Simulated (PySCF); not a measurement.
# Timings for C5H10Si: OLYP and PBE0

C5H10Si (SMILES C1CC1[SiH]1CC1) has 16 atoms, and is taken here as neutral and with spin multiplicity 1. An NMR calculation at the PBE0/pcSseg-1 level (159 basis functions) finished in 22 s in PySCF, on 1 thread of an Arm Neoverse V2.

Neighbour distances: Si–C 1.87 to 1.88 Å, C–C 1.49 to 1.54 Å, Si–H 1.46 Å, C–H 1.08 Å. NMR calculations with fields on a grid, computed with PySCF 2.14.0 (with in-house routines). Settings: pcSseg-1 (159 functions); density fitting. Hardware for each run: 1 thread of an Arm Neoverse V2.
- OLYP: 33 s; mean C shielding 183.4 ppm, mean H shielding 31.15 ppm, HOMO–LUMO gap 5.40 eV
- PBE0 (also field gradients): 22 s; mean C shielding 188.8 ppm, mean H shielding 31.15 ppm, HOMO–LUMO gap 7.34 eV

No ratio is drawn from the two times, since the runs differ in settings.

Each time is the wall time of a single run on a host shared with other jobs, which makes it rough. The results hold for the settings shown, and need not be converged.
